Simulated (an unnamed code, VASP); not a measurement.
# How long does r²SCAN take for K2PtTe2?

The system is a crystal of composition K2PtTe2. A relaxation of cell and atoms at the r²SCAN+rVV10 level (10 atoms, 6×6×2 k mesh) took 3.1 min in the unnamed code, on 4 threads of an Arm Neoverse V2.

Starting cell: 10 atoms, space group C2/m, edges of 6.728, 6.728 and 11.366 Å, angles of 87.5°, 87.5° and 39.8°, 32.90 Å³ per atom. Relaxation of cell and atoms, run with the unnamed code. Further output: fields on a grid. Settings: plane waves to 500 eV with PAW; a 6×6×2 k mesh; no spin polarisation. r²SCAN+rVV10 took 3.1 min on 4 threads of an Arm Neoverse V2. Result: relaxed volume 32.96 Å³/atom, no gap.

The cell is the same as at the start above. Single point with forces and stress, computed with VASP 6.6.1. Settings: plane waves to 520 eV with PAW (K_sv, Pt, Te); a 6×6×2 k mesh; no spin polarisation; PBEsol. Result: no gap, pressure 0.0 GPa, largest force 0.036 eV/Å.

The r²SCAN+rVV10 run was launched with `dft run input.yaml --threads 4 --pin off --max-ram 4608MiB --backend cpu --events-out ev --progress --plain --runs-dir out`.

Times are wall-clock times, each measured once on a shared host, where other jobs can slow it. The unnamed code was a development build of December 2026, and later builds may differ in speed. Results belong to these settings; their convergence is not shown here.
